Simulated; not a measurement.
# How long does r²SCAN take for ZnGaSi2H3?

ZnGaSi2H3 has 7 atoms, and is taken here as neutral and with spin multiplicity 1. A run at the r²SCAN-D4/def2-SVP level (114 basis functions) needed 1.5 s, on 2 threads of an Intel Xeon 6975P-C (Granite Rapids). Every run below took under ten seconds.

Neighbour distances: Zn–Si 2.45 Å, Si–Si 2.33 Å, Si–H 1.52 Å. No bond of normal length joins Ga, ZnSi2H, H and H, which come within 2.34 Å. Single points, computed with an electronic-structure code. Hardware for each run: 2 threads of an Intel Xeon 6975P-C (Granite Rapids).
- r²SCAN-D4 (def2-SVP, 114 functions; no search from other starts): 1.5 s; energy −4284.08457 hartree, HOMO–LUMO gap 0.62 eV
- HF (STO-3G, 57 functions): 3.3 s; energy −4230.73094 hartree

No ratio is drawn from the two times, since the runs differ in settings.

The r²SCAN-D4/def2-SVP run was launched with `dft run input.yaml --threads 2 --pin off --max-ram 4350MiB --events-out events.jsonl --progress --plain --runs-dir runs`.

Each time is the wall time of a single run on a host shared with other jobs, which makes it rough. The times of the program are those of a development build of December 2026. Unless noted, its times include a search for a lower state from other starts. Results belong to these settings; their convergence is not shown here.
